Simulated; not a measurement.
# The cost of calculations on CH5NO2Si

CH5NO2Si (SMILES N[SiH2]C(=O)O) has 10 atoms, and is taken here as neutral and with spin multiplicity 1. A run at the CCSD(T)/def2-TZVPP level (236 basis functions) took 2.0 min, on 4 threads of an Arm Neoverse V1. Every run below took under five minutes.

Neighbour distances include: Si–N 1.71 Å, Si–C 1.93 Å, C–O 1.20 to 1.35 Å, Si–H 1.48 Å. Single points, run with an electronic-structure code. Each one ran with 4 threads of an Arm Neoverse V1.

| Method | Basis | Energy (hartree) | Correlation energy (hartree) | HOMO–LUMO gap (eV) | Dipole (D) | Wall time | Notes |
| --- | --- | --- | --- | --- | --- | --- | --- |
| PBE-D4 | def2-TZVPP (236 functions) | −535.54943 | – | 4.25 | 2.76 | 2.2 s | also forces |
| r²SCAN-D4 | def2-TZVPP (236 functions) | −535.81375 | – | 4.73 | 2.83 | 4.1 s | also forces |
| B3LYP-D4 | def2-TZVPP (236 functions) | −536.00020 | – | 6.30 | 2.80 | 3.7 s | also forces |
| PBE0-D4 | def2-TZVPP (236 functions) | −535.57647 | – | 6.76 | – | 2.4 s |  |
| ωB97X-V | def2-TZVPP (236 functions) | −535.83770 | – | 11.52 | – | 6.5 s |  |
| B2PLYP | def2-TZVPP (236 functions) | −535.67256 | – | – | – | 4.6 s | 9 frozen orbitals |
| MP2 | def2-QZVPP (448 functions) | −535.10012 | −1.03130 | – | – | 18 s | 9 frozen orbitals |
| CCSD(T) | def2-TZVPP (236 functions) | −535.07151 | −1.02330 | – | – | 2.0 min | 9 frozen orbitals |

With matching settings and hardware, r²SCAN-D4/def2-TZVPP took about 1.9 times as long as PBE-D4/def2-TZVPP, and B3LYP-D4/def2-TZVPP about 1.7 times. No ratio to PBE-D4/def2-TZVPP is drawn for the other higher levels, since the runs differ in settings.

The CCSD(T)/def2-TZVPP run was launched with `dft run in.yaml --threads 4 --pin off --events-out ev --progress --plain --max-ram 10444MiB`.

Each time is the wall time of a single run on a shared host, where other jobs can slow it. The program was a development build of December 2026, and later builds may differ in speed. Unless noted, its times include a search for a lower state from other starts. The results hold for the settings shown, and need not be converged.
